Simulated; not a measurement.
# GeSiH5O: results and run times by method

GeSiH5O (SMILES [GeH3].[O][SiH2]) has 8 atoms, and is taken here as neutral and with spin multiplicity 2. A run at the r²SCAN-D4/def2-SVP level (89 basis functions) needed 2.5 s, on 2 threads of an Intel Xeon Platinum 8259CL (Cascade Lake). Every run below took under ten seconds.

Neighbour distances: Si–O 1.50 Å, Ge–H 1.53 to 1.55 Å, Si–H 1.46 Å. No bond of normal length joins GeH3 and SiH2O, which come within 2.92 Å. Single points, run with an electronic-structure code. Settings: unrestricted. Each one ran with 2 threads of an Intel Xeon Platinum 8259CL (Cascade Lake).
- r²SCAN-D4 (def2-SVP, 89 functions; no search from other starts): 2.5 s; energy −2444.15126 hartree
- HF (STO-3G, 37 functions): 1.2 s; energy −2413.95684 hartree

No ratio is drawn from the two times, since the runs differ in settings. ⟨S²⟩ of the unrestricted determinant reaches 1.25, against 0.75 for a pure spin state.

The r²SCAN-D4/def2-SVP run was launched with `dft run input.yaml --threads 2 --pin off --max-ram 4350MiB --events-out events.jsonl --progress --plain --runs-dir runs`.

Times are wall-clock times, each measured once on a host shared with other jobs, which makes it rough. The program was a development build of December 2026, and later builds may differ in speed. Unless noted, its times include a search for a lower state from other starts. The results hold for the settings shown, and need not be converged.
